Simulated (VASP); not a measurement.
# MnCu14 at 2 levels of theory: results, times and hardware

The system is a slab of composition MnCu14. A run at the r²SCAN level (15 atoms, 9×9×1 k mesh) finished in 2.3 h in VASP, with 1 MPI rank on an AMD EPYC (Zen 5).

Cell: 15 atoms, edges of 4.383, 4.383 and 20.265 Å, angles of 90°, 90° and 120°. Single point with forces, stress and populations, computed with VASP 6.6.1. Settings: plane waves to 580 eV with PAW (Cu, Mn_pv); a 9×9×1 k mesh; spin-polarised. r²SCAN took 2.3 h with 1 MPI rank on an AMD EPYC (Zen 5). Result: no gap, largest force 0.013 eV/Å, net moment 4.45 μB.

The time of r²SCAN includes a first step with PBE, which took 34 min.

Another structure of this composition: 15 atoms, edges of 4.445, 4.445 and 20.381 Å, angles of 90°, 90° and 120°. Single point with forces, stress and populations, run with VASP 6.6.1. Settings: plane waves to 520 eV with PAW (Cu, Mn_pv); a 9×9×1 k mesh; spin-polarised. PBE took 31 min with 1 MPI rank on an AMD EPYC (Zen 5). Result: no gap, largest force 0.022 eV/Å, net moment 3.71 μB.

Each step of the r²SCAN run was launched with `mpirun -np 1 vasp_std > vasp.out`.

Times are wall-clock times, each measured once on a host shared with other jobs, which makes it rough. Results belong to these settings; their convergence is not shown here.
